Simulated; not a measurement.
# What r²SCAN and PBE0 cost for C3H6BN3

C3H6BN3 (SMILES Bc1cncn1N) has 13 atoms, and is taken here as neutral and with spin multiplicity 3, which need not be its ground state. A run at the PBE0/def2-SVPD level (188 basis functions) finished in 9.6 s, on 2 threads of an Intel Xeon Platinum 8259CL (Cascade Lake). Every run below took under ten seconds.

Neighbour distances include: N–N 1.40 Å, C–N 1.34 to 1.41 Å, C–C 1.41 Å, B–C 1.51 Å. Single point, run with an electronic-structure code. Settings: def2-SVPD (188 functions); unrestricted. PBE0 took 9.6 s on 2 threads of an Intel Xeon Platinum 8259CL (Cascade Lake). Result: energy −306.31287 hartree.

Another geometry was used too. Neighbour distances include: N–N 1.39 Å, C–N 1.32 to 1.39 Å, C–C 1.40 Å, B–C 1.51 Å. Single point, computed with an electronic-structure code. Settings: def2-SVP (128 functions); unrestricted; no search from other starts. r²SCAN-D4 took 4.8 s on 2 threads of an Intel Xeon Platinum 8259CL (Cascade Lake). Result: energy −306.47073 hartree.

The PBE0/def2-SVPD run was launched with `dft run input.yaml --threads 2 --pin off --max-ram 5220MiB --events-out events.jsonl --progress --plain --runs-dir runs`.

Times are wall-clock times, each measured once on a shared host, where other jobs can slow it. The times of the program are those of a development build of December 2026. Unless noted, its times include a search for a lower state from other starts. Results belong to these settings; their convergence is not shown here.
